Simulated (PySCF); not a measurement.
# Timings for CH7Cl2Ga2N: revPBE and PBE0

CH7Cl2Ga2N (SMILES C[NH][GaH-]1[Cl+][GaH2-][Cl+]1) has 13 atoms, and is taken here as neutral and with spin multiplicity 1. A TDDFT calculation at the PBE0/def2-SVPD level (226 basis functions) needed 50 s in PySCF, on 1 thread of an Arm Neoverse V2. Every run below took under a minute.

Neighbour distances include: Ga–Cl 2.25 to 2.33 Å, Ga–N 1.82 Å, C–N 1.47 Å, Ga–H 1.54 to 1.55 Å. TDDFT calculations with polarisability, run with PySCF 2.14.0 (with in-house routines). Settings: def2-SVPD (226 functions); density fitting. Each one ran with 1 thread of an Arm Neoverse V2.

| Method | Lowest singlet excitation (eV) | HOMO–LUMO gap (eV) | Wall time | Notes |
| --- | --- | --- | --- | --- |
| revPBE | 4.24 | 4.12 | 41 s | 6 singlets and 5 triplets; Tamm–Dancoff |
| PBE0 | 5.23 | 6.14 | 50 s | 6 singlets and 2 triplets; also fields on a grid |

No ratio is drawn from the two times, since the runs differ in settings.

Times are wall-clock times, each measured once on a host shared with other jobs, which makes it rough. Results belong to these settings; their convergence is not shown here.
